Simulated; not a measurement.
# C8H24HfN4 at 3 levels of theory: results, times and hardware

The system is C8H24HfN4 in a periodic box. A relaxation of the atoms at the r²SCAN level (37 atoms, 1×1×1 k mesh) finished in 12 min, on 16 threads of an Arm Neoverse N1.

Starting cell: 37 atoms, edges of 17.000 Å, angles of 90°. Relaxations of the atoms, computed with an electronic-structure code. Further output: fields on a grid. Settings: a 1×1×1 k mesh; no spin polarisation.

| Method | Basis | Gap (eV) | Wall time | Hardware |
| --- | --- | --- | --- | --- |
| LDA | PAW, 420 eV | 3.66 | 2.4 min | 16 threads, Arm Neoverse N1 |
| PBE | PAW (an earlier set), 420 eV | 3.72 | 2.0 min | 16 threads, Intel Xeon Platinum 8259CL (Cascade Lake) |
| r²SCAN | PAW, 500 eV | 4.42 | 12 min | 16 threads, Arm Neoverse N1 |

No ratio to PBE is drawn for r²SCAN, since the runs differ in hardware and settings.

The r²SCAN run was launched with `dft run input.yaml --threads 16 --pin off --max-ram 24576MiB --backend cpu --events-out ev --progress --plain --runs-dir out`.

Times are wall-clock times, each measured once on a shared host, where other jobs can slow it. The program was a development build of December 2026, and later builds may differ in speed. Gaps lie between the cell's highest filled and lowest empty level on the k mesh. Results belong to these settings; their convergence is not shown here.
